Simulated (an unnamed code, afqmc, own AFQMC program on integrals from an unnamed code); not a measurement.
# Timings for GeNH3: PBE, CCSDT(Q) and more

GeNH3 has 5 atoms, and is taken here with a charge of +1 and with spin multiplicity 2. A run at the CCSDT(Q)/cc-pVTZ level (115 basis functions) finished in 32 s in the unnamed code, on one NVIDIA H100 GPU and 2 threads of an AMD EPYC 7R13 (Zen 3).

Neighbour distances: Ge–N 1.70 Å, Ge–H 1.53 to 1.54 Å, N–H 1.02 Å. Single points, computed with the unnamed code. Settings: unrestricted.

| Method | Basis | Energy (hartree) | Correlation energy (hartree) | Wall time | Hardware | Notes |
| --- | --- | --- | --- | --- | --- | --- |
| LDA | cc-pVTZ (115 functions) | −2129.55797 | – | 3.7 s | 1 × NVIDIA H100 + 2 threads, AMD EPYC 7R13 (Zen 3) |  |
| PBE | cc-pVTZ (115 functions) | −2132.81409 | – | 8.5 s | 1 × NVIDIA H100 + 2 threads, AMD EPYC 7R13 (Zen 3) |  |
| r²SCAN | cc-pVTZ (115 functions) | −2133.16009 | – | 9.0 s | 1 × NVIDIA H100 + 2 threads, AMD EPYC 7R13 (Zen 3) |  |
| HF | cc-pVTZ (115 functions) | −2131.26396 | – | 9.0 s | 1 thread, AMD EPYC 7R13 (Zen 3) |  |
| B3LYP | cc-pVTZ (115 functions) | −2133.25046 | – | 6.0 s | 1 × NVIDIA H100 + 2 threads, AMD EPYC 7R13 (Zen 3) |  |
| PBE0 | cc-pVTZ (115 functions) | −2132.87380 | – | 8.5 s | 1 × NVIDIA H100 + 2 threads, AMD EPYC 7R13 (Zen 3) |  |
| ωB97M-V | cc-pVTZ (115 functions) | −2133.05881 | – | 8.0 s | 1 × NVIDIA H100 + 2 threads, AMD EPYC 7R13 (Zen 3) |  |
| B2PLYP | cc-pVTZ (115 functions) | −2132.74526 | – | 4.6 s | 1 × NVIDIA H100 + 2 threads, AMD EPYC 7R13 (Zen 3) | 15 frozen orbitals |
| RPA@PBE | cc-pVTZ (115 functions) | −2131.71509 | −0.49974 | 3.6 s | 1 × NVIDIA H100 + 2 threads, AMD EPYC 7R13 (Zen 3) | 15 frozen orbitals |
| CCSD(T) | cc-pVTZ (115 functions) | −2131.56358 | −0.29960 | 21 s | 1 × NVIDIA H100 + 2 threads, AMD EPYC 7R13 (Zen 3) | 15 frozen orbitals |
| CCSD(T) | def2-QZVPP (236 functions) | −2131.58823 | −0.31598 | 13 s | 1 × NVIDIA H100 + 1 thread, AMD EPYC 7R13 (Zen 3) | 15 frozen orbitals |
| CCSDT(Q) | cc-pVTZ (115 functions) | −2131.56493 | −0.30094 | 32 s | 1 × NVIDIA H100 + 2 threads, AMD EPYC 7R13 (Zen 3) | 15 frozen orbitals |

No ratio to PBE/cc-pVTZ is drawn for the higher levels, because of different hardware or settings or searches for a lower state. CCSDT(Q)/cc-pVTZ lies 1.35 millihartree below CCSD(T)/cc-pVTZ.

The geometry is the same as above. Single point, run with afqmc (an in-house AFQMC program). Settings: cc-pVDZ (56 functions); unrestricted; 11 correlated electrons; integrals made beforehand. AFQMC/HF (phaseless, with the HF trial state; statistical error 0.97 millihartree) result: energy −2131.41707 hartree.

The CCSDT(Q)/cc-pVTZ run was launched with `dft run in.yaml --threads 2 --pin off --events-out ev --progress --plain --max-ram 16896MiB --backend cuda --devices 0, --max-vram 18GiB`.

Each time is the wall time of a single run on a host shared with other jobs, which makes it rough. Other jobs may have used the GPU too. The unnamed code was a development build of December 2026, and later builds may differ in speed. Unless noted, its times include a search for a lower state from other starts. Results belong to these settings; their convergence is not shown here.
